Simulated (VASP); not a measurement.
# Timings for Li2Mg: PBEsol and r²SCAN

The system is a crystal of composition Li2Mg. A run at the r²SCAN level (6 atoms, 12×8×12 k mesh) finished in 62 min in VASP, with 1 MPI rank on an AMD EPYC (Zen 5).

Cell: 6 atoms, space group Amm2, edges of 3.067, 5.092 and 8.079 Å, angles of 90°, 100.9° and 90°, 20.64 Å³ per atom. Single points with forces and stress, run with VASP 6.6.1. Settings: a 12×8×12 k mesh; no spin polarisation. Hardware for each run: 1 MPI rank on an AMD EPYC (Zen 5).

| Method | Basis | Gap (eV) | Pressure (GPa) | Largest force (eV/Å) | Wall time |
| --- | --- | --- | --- | --- | --- |
| PBEsol | PAW (Li_sv, Mg), 750 eV | none | −0.3 | 0.037 | 6.7 min |
| r²SCAN | PAW (Li_sv, Mg), 830 eV | none | 0.0 | 0.037 | 62 min |

No cost ratio is given, since the runs differ in settings. The time of r²SCAN includes a first step with PBE, which took 7.0 min.

Each step of the r²SCAN run was launched with `mpirun -np 1 vasp_std > vasp.out`.

Each time is the wall time of a single run on a host shared with other jobs, which makes it rough. The results hold for the settings shown, and need not be converged.
